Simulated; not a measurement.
# Timings for CoH12O6: PBE, PBE0 and more

CoH12O6 has 19 atoms, and is taken here with a charge of +3 and with spin multiplicity 5, which need not be its ground state. A run at the PBE0-D4/def2-TZVP level (303 basis functions) took 30 s, on 4 threads of an Intel Xeon 6975P-C (Granite Rapids). Every run below took under a minute.

Neighbour distances: Co–O 2.08 to 2.09 Å, O–H 0.97 Å. Single points, run with an electronic-structure code. Settings: def2-TZVP (303 functions); unrestricted; no search from other starts. Hardware for each run: 4 threads of an Intel Xeon 6975P-C (Granite Rapids).
- PBE-D4 (started from an earlier run): 11 s; energy −1839.73749 hartree
- r²SCAN-D4 (started from an earlier run): 22 s; energy −1840.22855 hartree
- PBE0-D4: 30 s; energy −1839.73259 hartree

No ratio to PBE-D4 is drawn for r²SCAN-D4 or PBE0-D4, because of different settings or a start from an earlier run.

The PBE0-D4 run was launched with `dft run in.yaml --threads 4 --pin off --events-out ev --progress --plain --max-ram 9574MiB`.

Times are wall-clock times, each measured once on a shared host, where other jobs can slow it. The times of the program are those of a development build of December 2026. The results hold for the settings shown, and need not be converged.
